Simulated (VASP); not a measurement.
# Timings for Ga2As2: PBE and r²SCAN

The system is a slab of composition Ga2As2. A run at the r²SCAN-D3(BJ) level (4 atoms, 9×9×1 k mesh) took 8.3 min in VASP, with 1 MPI rank on an Intel Xeon. Every run below took under ten minutes.

Cell: 4 atoms, edges of 4.024, 4.024 and 18.675 Å, angles of 90°, 90° and 120°. Single points with forces and stress, computed with VASP 6.6.1. Settings: a 9×9×1 k mesh; no spin polarisation.

| Method | Basis | Gap (eV) | Largest force (eV/Å) | Wall time | Hardware | Notes |
| --- | --- | --- | --- | --- | --- | --- |
| PBE-D3(BJ) | PAW (As, Ga_d), 400 eV | 0.50 | 0.105 | 73 s | 1 MPI rank, Intel Xeon Platinum 8481C (Sapphire Rapids) |  |
| r²SCAN-D3(BJ) | PAW (As, Ga_d), 440 eV | 0.80 | 0.227 | 8.3 min | 1 MPI rank, Intel Xeon | also fields on a grid |

No ratio is drawn from the two times, since the runs differ in hardware and settings. The time of r²SCAN-D3(BJ) includes a first step with PBE, which took 2.6 min.

Each step of the r²SCAN-D3(BJ) run was launched with `mpirun -np 1 vasp_std > vasp.out`.

Each time is the wall time of a single run on a shared host, where other jobs can slow it. Gaps lie between the cell's highest filled and lowest empty level on the k mesh. The results hold for the settings shown, and need not be converged.
